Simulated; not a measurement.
# How long does CCSD(T) take for CHSiZn?

CHSiZn has 4 atoms, and is taken here with a charge of +1 and with spin multiplicity 1. A run at the CCSD(T)/def2-TZVPP level (151 basis functions) needed 56 s, on 1 thread of an Arm Neoverse V2. Every run below took under a minute.

Neighbour distances: Zn–C 1.88 Å, Si–C 1.73 Å, C–H 1.09 Å. Single points, run with an electronic-structure code. Hardware for each run: 1 thread of an Arm Neoverse V2.
- PBE0 (def2-TZVPD, 140 functions; also forces): 4.8 s; energy −2106.81554 hartree, HOMO–LUMO gap 2.93 eV
- CCSD(T) (def2-TZVPP, 151 functions; 11 frozen orbitals): 56 s; energy −2105.88115 hartree, correlation energy −1.02871 hartree

No cost ratio is given, since the runs differ in settings.

The CCSD(T)/def2-TZVPP run was launched with `dft run input.yaml --threads 1 --pin off --max-ram 2610MiB --events-out events.jsonl --progress --plain --runs-dir runs`.

Times are wall-clock times, each measured once on a host shared with other jobs, which makes it rough. The program was a development build of December 2026, and later builds may differ in speed. Unless noted, its times include a search for a lower state from other starts. The results hold for the settings shown, and need not be converged.
